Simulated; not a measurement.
# The cost of calculations on CH7AlBNO

CH7AlBNO (SMILES B[CH](N)[AlH][OH]) has 12 atoms, and is taken here as neutral and with spin multiplicity 1. A geometry optimisation at the r²SCANh/STO-3G level (36 basis functions) took 1.8 min, on 1 thread of an Arm Neoverse V1. Every run below took under five minutes.

Neighbour distances at the start include: Al–O 1.86 Å, Al–C 1.96 Å, C–N 1.43 Å, B–C 1.59 Å. Geometry optimisations, computed with an electronic-structure code.

| Method | Basis | Energy (hartree) | Dipole (D) | Wall time | Hardware |
| --- | --- | --- | --- | --- | --- |
| PBE-D4 | def2-SVP (109 functions) | −439.01678 | 4.02 | 23 s | 4 threads, Arm Neoverse V1 |
| r²SCANh | STO-3G (36 functions) | −434.01402 | 3.82 | 1.8 min | 1 thread, Arm Neoverse V1 |

No cost ratio is given, since the runs differ in hardware and settings.

The r²SCANh/STO-3G run was launched with `dft run input.yaml --threads 1 --pin off --max-ram 2048MiB --backend cpu --events-out ev --progress --plain --runs-dir out`.

Times are wall-clock times, each measured once on a host shared with other jobs, which makes it rough. The program was a development build of December 2026, and later builds may differ in speed. Unless noted, its times include a search for a lower state from other starts. Results belong to these settings; their convergence is not shown here.
